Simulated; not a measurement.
C2H3AlS: results and run times by method

C2H3AlS (SMILES [AlH2][CH]=C=S) has 7 atoms, and is taken here as neutral and with spin multiplicity 1. A run at the CCSD(T)/def2-TZVPP level (188 basis functions) needed 36 s, on 2 threads of an Arm Neoverse V2. Every run below took under a minute.

Neighbour distances include: C–S 1.55 Å, Al–C 1.93 Å, C–C 1.30 Å, Al–H 1.58 Å. Single points, run with an electronic-structure code. Settings: def2-TZVPP (188 functions). Hardware for each run: 2 threads of an Arm Neoverse V2.

Method     Energy (hartree)  Correlation energy (hartree)  HOMO–LUMO gap (eV)  Wall time  Notes
PBE-D4     −718.23855        –                             –                   1.9 s
r²SCAN-D4  −718.54405        –                             –                   4.3 s
B3LYP-D4   −718.69736        –                             –                   2.5 s
PBE0-D4    −718.29279        –                             4.92                2.8 s
ωB97M-V    −718.56688        –                             –                   9.5 s
CCSD(T)    −717.55459        −0.62105                      –                   36 s       12 frozen orbitals

With matching settings and hardware, r²SCAN-D4 took about 2.2 times as long as PBE-D4, ωB97M-V about 4.9 times and CCSD(T) about 18 times.

The CCSD(T) run was launched with:
    dft run in.yaml --threads 2 --pin off --events-out ev --progress --plain --max-ram 4352MiB

Times are wall-clock times, each measured once on a shared host, where other jobs can slow it. The program was a development build of December 2026, and later builds may differ in speed. Unless noted, its times include a search for a lower state from other starts. Results belong to these settings; their convergence is not shown here.
